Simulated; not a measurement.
# The cost of calculations on Pt3Ga

The system is a crystal of composition Pt3Ga. A run at the r²SCAN level (8 atoms, 6×6×8 k mesh) took 37 s, on 1 thread of an Arm Neoverse V2. Every run below took under a minute.

Starting cell: 8 atoms, space group P6_3/mmc, edges of 5.909, 5.909 and 4.790 Å, angles of 90°, 90° and 120°, 18.11 Å³ per atom. Relaxation of cell and atoms, computed with an electronic-structure code. Settings: plane waves to 420 eV with PAW; a 3×3×4 k mesh; no spin polarisation. PBE took 30 s on 1 thread of an Arm Neoverse V2. Result: relaxed volume 15.35 Å³/atom, no gap.

Another cell: 8 atoms, space group P6_3/mmc, edges of 5.623, 5.623 and 4.499 Å, angles of 90°, 90° and 120°, 15.40 Å³ per atom. Single point with forces and stress, computed with an electronic-structure code. Settings: plane waves to 500 eV with PAW; a 6×6×8 k mesh; no spin polarisation. r²SCAN took 37 s on 1 thread of an Arm Neoverse V2. Result: no gap, pressure −5.8 GPa.

The r²SCAN run was launched with `dft run input.yaml --threads 1 --pin off --max-ram 2560MiB --backend cpu --events-out ev --progress --plain --runs-dir out`.

Each time is the wall time of a single run on a host shared with other jobs, which makes it rough. The times of the program are those of a development build of December 2026. Results belong to these settings; their convergence is not shown here.
